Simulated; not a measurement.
The cost of calculations on Zr2S5

Zr2S5 has 7 atoms, and is taken here with a charge of −1 and with spin multiplicity 2. A run at the RPA@PBE/def2-TZVPD level (310 basis functions) took 51 s, on 4 threads of an Arm Neoverse N1, building on an earlier run. Every run below took under five minutes.

Neighbour distances: Zr–Zr 3.10 Å, Zr–S 2.27 to 2.49 Å, S–S 2.17 Å. Single points, computed with an electronic-structure code. Settings: def2-TZVPD (310 functions); unrestricted; no search from other starts; core potential; started from an earlier run. Each one ran with 4 threads of an Arm Neoverse N1.

Method     Energy (hartree)  Correlation energy (hartree)  Wall time  Notes
PBE-D4     −2084.76625       –                             28 s       also forces
revPBE-D4  −2085.31090       –                             25 s
r²SCAN-D4  −2085.48663       –                             66 s
HF         −2081.17018       –                             39 s
PBE0-D4    −2084.85558       –                             48 s
B2PLYP     −2084.73441       –                             67 s       25 frozen orbitals
MP2        −2082.64502       −1.47484                      50 s       25 frozen orbitals
RPA@PBE    −2083.33548       −2.29803                      51 s       25 frozen orbitals

No ratio to PBE-D4 is drawn for the higher levels, since the runs differ in settings.

The RPA@PBE run was launched with:
    dft run in.yaml --threads 4 --pin off --events-out ev --progress --plain --max-ram 4787MiB

Times are wall-clock times, each measured once on a host shared with other jobs, which makes it rough. The program was a development build of December 2026, and later builds may differ in speed. Results belong to these settings; their convergence is not shown here.
